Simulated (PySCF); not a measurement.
Timings for C6H15FGa: ωB97X and PBE0

C6H15FGa (SMILES C[CH2][Ga-]([F])([CH2]C)[CH2]C) has 23 atoms, and is taken here with a charge of −1 and with spin multiplicity 1. An NMR calculation at the PBE0/pcSseg-1 level (235 basis functions) finished in 48 s in PySCF, on 1 thread of an Arm Neoverse V1. Every run below took under a minute.

Neighbour distances: Ga–F 1.88 Å, Ga–C 2.03 Å, C–C 1.53 Å, C–H 1.10 to 1.11 Å. NMR calculation, run with PySCF 2.14.0 (with in-house routines). Settings: pcSseg-1 (235 functions); density fitting. PBE0 took 48 s on 1 thread of an Arm Neoverse V1. Result: mean C shielding 175.9 ppm, mean H shielding 30.80 ppm, HOMO–LUMO gap 6.82 eV.

The geometry is the same as above. Single point, computed with PySCF 2.14.0 (with in-house routines). Settings: ma-def2-SVP (237 functions); density fitting; continuum solvent, dichloromethane. ωB97X-D3(BJ) took 25 s on 1 thread of an Arm Neoverse V1. Result: energy −2262.18649 hartree, HOMO–LUMO gap 9.14 eV.

Times are wall-clock times, each measured once on a host shared with other jobs, which makes it rough. The results hold for the settings shown, and need not be converged.
